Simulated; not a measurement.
# C6H17ClHfN2O at 11 levels of theory: results, times and hardware

C6H17ClHfN2O has 28 atoms, and is taken here as neutral and with spin multiplicity 1. A run at the CCSD(T)/def2-TZVPP level (615 basis functions) needed 1.7 min, on one NVIDIA H100 GPU and 11 threads of an AMD EPYC 7R13 (Zen 3). Every run below took under five minutes.

Neighbour distances include: Hf–Cl 2.40 Å, Hf–O 1.93 Å, Hf–N 2.03 to 2.05 Å, Hf–C 2.96 to 3.13 Å. Single points, computed with an electronic-structure code. Settings: core potential. Each one ran with one NVIDIA H100 GPU and 11 threads of an AMD EPYC 7R13 (Zen 3).

| Method | Basis | Energy (hartree) | Correlation energy (hartree) | HOMO–LUMO gap (eV) | Dipole (D) | Wall time | Notes |
| --- | --- | --- | --- | --- | --- | --- | --- |
| LDA | def2-TZVPP (615 functions) | −926.94023 | – | 4.16 | – | 1.9 s |  |
| revPBE-D4 | def2-TZVPP (615 functions) | −932.11904 | – | 4.34 | – | 2.0 s |  |
| B97M-V | def2-TZVPP (615 functions) | −932.08352 | – | 4.82 | – | 3.2 s |  |
| r²SCAN-D4 | def2-TZVPP (615 functions) | −931.97956 | – | 4.75 | 3.27 | 2.8 s | also forces |
| BHLYP-D4 | def2-TZVPP (615 functions) | −931.89222 | – | 8.36 | – | 2.0 s |  |
| HSE06-D4 | def2-TZVPP (615 functions) | −931.54318 | – | 5.67 | – | 2.5 s |  |
| PBE0-D4 | def2-TZVPP (615 functions) | −931.57785 | – | 6.45 | – | 2.1 s |  |
| PBE-QIDH | def2-TZVPP (615 functions) | −931.34356 | – | – | – | 3.6 s | 14 frozen orbitals |
| MP2 | def2-QZVPP (1174 functions) | −930.70187 | −2.43233 | – | – | 6.5 s | 14 frozen orbitals |
| RPA@PBE | def2-TZVPP (615 functions) | −931.71578 | −3.61571 | – | – | 5.0 s | 14 frozen orbitals |
| CCSD(T) | def2-TZVPP (615 functions) | −930.66683 | −2.43031 | – | – | 1.7 min | 14 frozen orbitals |

No ratio to LDA/def2-TZVPP is drawn for the higher levels, because of different settings or a GPU on a shared host.

The CCSD(T)/def2-TZVPP run was launched with `dft run in.yaml --threads 11 --pin off --events-out ev --progress --plain --max-ram 120832MiB --backend cuda --devices 0, --max-vram 75GiB`.

Each time is the wall time of a single run on a shared host, where other jobs can slow it. The times of the program are those of a development build of December 2026. Unless noted, its times include a search for a lower state from other starts. The results hold for the settings shown, and need not be converged.
